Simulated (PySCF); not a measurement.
# Timings for C4H7B: B97-2, PBE0 and more

C4H7B has 12 atoms, and is taken here as neutral and with spin multiplicity 1. An NMR calculation at the PBE0/pcSseg-2 level (278 basis functions) took 28 s in PySCF, on 1 thread of an Arm Neoverse V2. Every run below took under a minute.

Neighbour distances: C–C 1.32 to 1.42 Å, B–C 1.73 to 1.74 Å, C–H 1.09 to 1.10 Å, B–H 1.20 to 1.21 Å. NMR calculations, computed with PySCF 2.14.0 (with in-house routines). Settings: pcSseg-2 (278 functions); density fitting. Each run used 1 thread of an Arm Neoverse V2.
- B97-2: 23 s; mean C shielding 74.4 ppm, mean H shielding 28.10 ppm, HOMO–LUMO gap 6.24 eV
- PBE0: 28 s; mean C shielding 73.1 ppm, mean H shielding 27.96 ppm, HOMO–LUMO gap 6.54 eV
- WP04: 24 s; mean C shielding 59.2 ppm, mean H shielding 28.48 ppm, HOMO–LUMO gap 5.57 eV

Each time is the wall time of a single run on a shared host, where other jobs can slow it. Results belong to these settings; their convergence is not shown here.
